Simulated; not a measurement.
How long does r²SCAN take for CHAlO?

CHAlO has 4 atoms, and is taken here with a charge of +1 and with spin multiplicity 2. A run at the r²SCAN-D4/def2-SVP level (51 basis functions) finished in 1.3 s, on 2 threads of an Arm Neoverse V1.

Neighbour distances: Al–O 1.85 Å, C–O 1.13 Å, Al–H 1.55 Å. Single points, computed with an electronic-structure code. Settings: unrestricted. Each run used 2 threads of an Arm Neoverse V1.

Method     Basis                    Energy (hartree)  Wall time  Notes
r²SCAN-D4  def2-SVP (51 functions)  −355.73385        1.3 s      no search from other starts
HF         STO-3G (20 functions)    −350.63431        0.08 s

No ratio is drawn from the two times, since the runs differ in settings.

The r²SCAN-D4/def2-SVP run was launched with:
    dft run input.yaml --threads 2 --pin off --max-ram 4350MiB --events-out events.jsonl --progress --plain --runs-dir runs

Each time is the wall time of a single run on a shared host, where other jobs can slow it. The times of the program are those of a development build of December 2026. Unless noted, its times include a search for a lower state from other starts. Results belong to these settings; their convergence is not shown here.
